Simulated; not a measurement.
# The cost of calculations on H2SeS2

H2SeS2 (SMILES SS[SeH]) has 5 atoms, and is taken here as neutral and with spin multiplicity 1. A run at the CCSD(T)/def2-TZVPP level (160 basis functions) needed 30 s, on 2 threads of an Arm Neoverse V2. Every run below took under a minute.

Neighbour distances: Se–S 2.20 Å, S–S 2.04 Å, Se–H 1.47 Å, S–H 1.35 Å. Single points, run with an electronic-structure code. Settings: def2-TZVPP (160 functions). Hardware for each run: 2 threads of an Arm Neoverse V2.

| Method | Energy (hartree) | Correlation energy (hartree) | HOMO–LUMO gap (eV) | Wall time | Notes |
| --- | --- | --- | --- | --- | --- |
| PBE-D4 | −3198.48712 | – | – | 1.4 s |  |
| r²SCAN-D4 | −3199.11437 | – | – | 3.2 s |  |
| B3LYP-D4 | −3199.25774 | – | – | 2.1 s |  |
| PBE0-D4 | −3198.62211 | – | 5.64 | 2.4 s |  |
| ωB97M-V | −3198.99510 | – | – | 7.5 s |  |
| CCSD(T) | −3196.79220 | −0.69273 | – | 30 s | 19 frozen orbitals |

On like hardware and at like settings, r²SCAN-D4 took about 2.3 times as long as PBE-D4, ωB97M-V about 5.4 times and CCSD(T) about 21 times.

The CCSD(T) run was launched with `dft run in.yaml --threads 2 --pin off --events-out ev --progress --plain --max-ram 4352MiB`.

Each time is the wall time of a single run on a host shared with other jobs, which makes it rough. The times of the program are those of a development build of December 2026. Unless noted, its times include a search for a lower state from other starts. Results belong to these settings; their convergence is not shown here.
